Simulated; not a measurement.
# What r²SCAN and CCSD(T) cost for CH6BFGe

CH6BFGe (SMILES [CH3][GeH2][BH]F) has 10 atoms, and is taken here as neutral and with spin multiplicity 1. A run at the CCSD(T)/def2-SVP level (104 basis functions) needed 22 s, on 2 threads of an Intel Xeon at 2.5 GHz (Skylake/Cascade Lake). Every run below took under a minute.

Neighbour distances include: Ge–C 1.96 Å, B–Ge 2.08 Å, B–F 1.32 Å, Ge–H 1.55 Å. Single points, run with an electronic-structure code. Hardware for each run: 2 threads of an Intel Xeon at 2.5 GHz (Skylake/Cascade Lake).

| Method | Basis | Energy (hartree) | Correlation energy (hartree) | Wall time | Notes |
| --- | --- | --- | --- | --- | --- |
| MP2 | def2-TZVPP (225 functions) | −2241.74817 | −0.78944 | 14 s | 12 frozen orbitals |
| CCSD(T) | def2-SVP (104 functions) | −2241.19642 | −0.70119 | 22 s | 12 frozen orbitals |

No cost ratio is given, since the runs differ in settings.

Another geometry was used too. Neighbour distances include: Ge–C 1.97 Å, B–Ge 2.03 Å, B–F 1.31 Å, Ge–H 1.51 Å. Single point, run with an electronic-structure code. Settings: def2-SVP (104 functions); no search from other starts. r²SCAN-D4 took 5.4 s on 2 threads of an Intel Xeon at 2.5 GHz (Skylake/Cascade Lake). Result: energy −2242.95847 hartree.

The CCSD(T)/def2-SVP run was launched with `dft run input.yaml --threads 2 --pin off --max-ram 4350MiB --events-out events.jsonl --progress --plain --runs-dir runs`.

Times are wall-clock times, each measured once on a shared host, where other jobs can slow it. The program was a development build of December 2026, and later builds may differ in speed. Unless noted, its times include a search for a lower state from other starts. Results belong to these settings; their convergence is not shown here.
